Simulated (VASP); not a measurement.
# Timings for UP: PBE and HSE06

The system is a crystal of composition UP. A run at the HSE06 level (2 atoms, 6×6×6 k mesh) took 1.9 h in VASP, with 1 MPI rank on an AMD EPYC 7R13 (Zen 3).

Cell: 2 atoms, space group Pm-3m, edges of 3.428 Å, angles of 90°, 20.14 Å³ per atom. Single points with populations, run with VASP 6.6.1. Settings: a 6×6×6 k mesh; spin-polarised.

| Method | Basis | Gap (eV) | Pressure (GPa) | Net moment (μB) | Wall time | Hardware | Notes |
| --- | --- | --- | --- | --- | --- | --- | --- |
| PBE+U | PAW (P, U), 500 eV | none | 7.7 | 2.87 | 39 s | 1 MPI rank, AMD EPYC 9R14 (Zen 4) | U = 4 eV on U; also fields on a grid |
| HSE06 | PAW (P, U), 400 eV | none | −2.0 | 2.86 | 1.9 h | 1 MPI rank, AMD EPYC 7R13 (Zen 3) |  |

No ratio is drawn from the two times, since the runs differ in hardware and settings. The time of HSE06 includes a first step with PBE, which took 24 s. A busy host probably lengthened the run of HSE06.

Each step of the HSE06 run was launched with `mpirun -np 1 vasp_std > vasp.out`.

Times are wall-clock times, each measured once on a host shared with other jobs, which makes it rough. Some runs may not have reached the lowest state. The results hold for the settings shown, and need not be converged.
